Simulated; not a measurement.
C4H7BOSi: results and run times by method

C4H7BOSi (SMILES BC1=C[SiH2]C(O)=C1) has 14 atoms, and is taken here as neutral and with spin multiplicity 1. A run at the r²SCAN-D4/def2-SVP level (137 basis functions) needed 2.2 s, on 2 threads of an Intel Xeon Platinum 8488C (Sapphire Rapids).

Neighbour distances include: Si–C 1.88 to 1.90 Å, C–O 1.36 Å, C–C 1.34 to 1.47 Å, B–C 1.54 Å. Single points, run with an electronic-structure code. Each one ran with 2 threads of an Intel Xeon Platinum 8488C (Sapphire Rapids).

Method     Basis                     Energy (hartree)  HOMO–LUMO gap (eV)  Wall time  Notes
r²SCAN-D4  def2-SVP (137 functions)  −545.67618        2.20                2.2 s      no search from other starts
HF         STO-3G (46 functions)     −537.45214        –                   0.28 s

No ratio is drawn from the two times, since the runs differ in settings.

The r²SCAN-D4/def2-SVP run was launched with:
    dft run input.yaml --threads 2 --pin off --max-ram 5220MiB --events-out events.jsonl --progress --plain --runs-dir runs

Each time is the wall time of a single run on a shared host, where other jobs can slow it. The times of the program are those of a development build of December 2026. Unless noted, its times include a search for a lower state from other starts. The results hold for the settings shown, and need not be converged.
